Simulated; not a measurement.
# How long does CCSDT(Q) take for C2F?

C2F has 3 atoms, and is taken here as neutral and with spin multiplicity 4, which need not be its ground state. A run at the CCSDT(Q)/cc-pVTZ level (90 basis functions) took 72 s, on one NVIDIA H100 GPU and 2 threads of an AMD EPYC 7R13 (Zen 3). Every run below took under five minutes.

Neighbour distances: C–F 1.29 Å, C–C 1.44 Å. Single points, computed with an electronic-structure code.

| Method | Basis | Energy (hartree) | Correlation energy (hartree) | Wall time | Hardware | Notes |
| --- | --- | --- | --- | --- | --- | --- |
| PBE | cc-pVTZ (90 functions) | −175.62381 | – | 6.5 s | 1 × NVIDIA H100 + 2 threads, AMD EPYC 7R13 (Zen 3) | unrestricted |
| r²SCAN | cc-pVTZ (90 functions) | −175.73199 | – | 4.7 s | 1 × NVIDIA H100 + 2 threads, AMD EPYC 7R13 (Zen 3) | unrestricted |
| HF | cc-pVTZ (90 functions) | −174.98707 | – | 1.4 s | 1 thread, AMD EPYC 7R13 (Zen 3) | unrestricted |
| B3LYP | cc-pVTZ (90 functions) | −175.81215 | – | 6.5 s | 1 × NVIDIA H100 + 2 threads, AMD EPYC 7R13 (Zen 3) | unrestricted |
| PBE0 | cc-pVTZ (90 functions) | −175.62106 | – | 5.5 s | 1 × NVIDIA H100 + 2 threads, AMD EPYC 7R13 (Zen 3) | unrestricted |
| ωB97M-V | cc-pVTZ (90 functions) | −175.76012 | – | 4.1 s | 1 × NVIDIA H100 + 2 threads, AMD EPYC 7R13 (Zen 3) | unrestricted |
| B2PLYP | cc-pVTZ (90 functions) | −175.68959 | – | 1.9 s | 1 × NVIDIA H100 + 2 threads, AMD EPYC 7R13 (Zen 3) | 3 frozen orbitals; unrestricted |
| MP2 | 6-31G (27 functions) | −175.07861 | −0.22585 | 0.57 s | 1 thread, Arm Neoverse V1 | 3 frozen orbitals; restricted open-shell; also forces |
| RPA@PBE | cc-pVTZ (90 functions) | −175.72315 | −0.78551 | 7.5 s | 1 × NVIDIA H100 + 2 threads, AMD EPYC 7R13 (Zen 3) | 3 frozen orbitals; unrestricted |
| SC-NEVPT2(9,7) | cc-pVDZ (42 functions) | −175.29402 | – | 0.36 s | 1 thread, Arm Neoverse V1 | frozen core; restricted open-shell; no search from other starts; density fitting |
| CCSD(T) | cc-pVTZ (90 functions) | −175.49237 | −0.50529 | 20 s | 1 × NVIDIA H100 + 2 threads, AMD EPYC 7R13 (Zen 3) | 3 frozen orbitals; unrestricted |
| CCSD(T) | def2-QZVPP (171 functions) | −175.54240 | −0.53938 | 2.5 min | 4 threads, Arm Neoverse V1 | 3 frozen orbitals; unrestricted |
| CCSDT(Q) | cc-pVTZ (90 functions) | −175.49646 | −0.50938 | 72 s | 1 × NVIDIA H100 + 2 threads, AMD EPYC 7R13 (Zen 3) | 3 frozen orbitals; unrestricted |

No ratio to PBE/cc-pVTZ is drawn for the higher levels, because of different hardware or settings or searches for a lower state. CCSDT(Q)/cc-pVTZ lies 4.09 millihartree below CCSD(T)/cc-pVTZ. The T1 diagnostic reaches 0.061, so coupled cluster is less dependable here than usual.

The CCSDT(Q)/cc-pVTZ run was launched with `dft run in.yaml --threads 2 --pin off --events-out ev --progress --plain --max-ram 24576MiB --backend cuda --devices 0, --max-vram 18GiB`.

Each time is the wall time of a single run on a host shared with other jobs, which makes it rough. Other jobs may have used the GPU too. The program was a development build of December 2026, and later builds may differ in speed. Unless noted, its times include a search for a lower state from other starts. Results belong to these settings; their convergence is not shown here.
